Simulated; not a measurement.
The cost of calculations on CH7Al2NO

CH7Al2NO has 12 atoms, and is taken here as neutral and with spin multiplicity 1. A geometry optimisation at the B3LYP-D4/def2-SVP level (113 basis functions) took 59 s, on 2 threads of an Intel Xeon Platinum 8488C (Sapphire Rapids).

Neighbour distances at the start include: Al–Al 2.45 Å, Al–O 1.85 Å, Al–N 1.95 Å, Al–C 1.94 Å. Geometry optimisations, run with an electronic-structure code. Settings: def2-SVP (113 functions).

Method    Energy (hartree)  Dipole (D)  Wall time  Hardware
PBE-D4    −656.47134        1.87        21 s       2 threads, Intel Xeon 6975P-C (Granite Rapids)
B3LYP-D4  −657.00957        1.87        59 s       2 threads, Intel Xeon Platinum 8488C (Sapphire Rapids)

No cost ratio is given, since the runs differ in hardware.

The B3LYP-D4 run was launched with:
    dft run input.yaml --threads 2 --pin off --max-ram 3072MiB --backend cpu --events-out ev --progress --plain --runs-dir out

Each time is the wall time of a single run on a shared host, where other jobs can slow it. The times of the program are those of a development build of December 2026. Unless noted, its times include a search for a lower state from other starts. Results belong to these settings; their convergence is not shown here.
